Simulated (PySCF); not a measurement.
# NdN3H6: results and run times by method

NdN3H6 has 10 atoms, and is taken here with a charge of +1 and with spin multiplicity 1. A run at the CAM-B3LYP level (102 basis functions) needed 6.9 s in PySCF, on 2 threads of an Arm Neoverse V2, building on an earlier run. Every run below took under ten seconds.

Neighbour distances: Nd–N 2.10 Å, Nd–H 2.77 to 2.89 Å, N–H 1.02 to 1.03 Å. Single points with forces, run with PySCF 2.14.0. Settings: Nd lcecp-2-SVP with ECP48, N def2-SVP, H def2-SVP (102 functions); density fitting; 2 f electrons in the core, outside the multiplicity; started from an earlier run. Each run used 2 threads of an Arm Neoverse V2.

| Method | Energy (hartree) | HOMO–LUMO gap (eV) | Wall time |
| --- | --- | --- | --- |
| r²SCAN | −207.49231 | 3.34 | 8.3 s |
| CAM-B3LYP | −207.43932 | 7.02 | 6.9 s |

No cost ratio is given, because of a start from an earlier run.

The CAM-B3LYP run was launched with `OMP_NUM_THREADS=2 python run.py`.

Each time is the wall time of a single run on a host shared with other jobs, which makes it rough. The results hold for the settings shown, and need not be converged.
